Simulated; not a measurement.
What r²SCAN and CCSD(T) cost for CHBInO

CHBInO (SMILES [CH]=B[O][In]) has 5 atoms, and is taken here as neutral and with spin multiplicity 2. A run at the CCSD(T)/def2-SVP level (73 basis functions) needed 7.5 s, on 1 thread of an Intel Xeon 6975P-C (Granite Rapids).

Neighbour distances: In–O 2.09 Å, B–O 1.30 Å, B–C 1.37 Å, C–H 1.08 Å. Single points, run with an electronic-structure code. Settings: unrestricted; core potential. Hardware for each run: 1 thread of an Intel Xeon 6975P-C (Granite Rapids).

Method   Basis                       Energy (hartree)  Correlation energy (hartree)  Dipole (D)  Wall time  Notes
PBE0     def2-TZVPD (179 functions)  −328.78436        –                             5.69        20 s       also forces
MP2      def2-TZVPP (157 functions)  −327.97644        −0.71069                      –           9.0 s      7 frozen orbitals
CCSD(T)  def2-SVP (73 functions)     −327.56116        −0.46486                      –           7.5 s      7 frozen orbitals

No ratio to PBE0/def2-TZVPD is drawn for MP2/def2-TZVPP or CCSD(T)/def2-SVP, since the runs differ in settings.

Another geometry was used too. Neighbour distances: In–O 2.01 Å, B–O 1.30 Å, B–C 1.36 Å, C–H 1.06 Å. Single point, run with an electronic-structure code. Settings: def2-SVP (73 functions); unrestricted; no search from other starts; core potential. r²SCAN-D4 took 20 s on 1 thread of an Intel Xeon 6975P-C (Granite Rapids). Result: energy −328.77507 hartree.

The CCSD(T)/def2-SVP run was launched with:
    dft run input.yaml --threads 1 --pin off --max-ram 2610MiB --events-out events.jsonl --progress --plain --runs-dir runs

Times are wall-clock times, each measured once on a shared host, where other jobs can slow it. The times of the program are those of a development build of December 2026. Unless noted, its times include a search for a lower state from other starts. The results hold for the settings shown, and need not be converged.
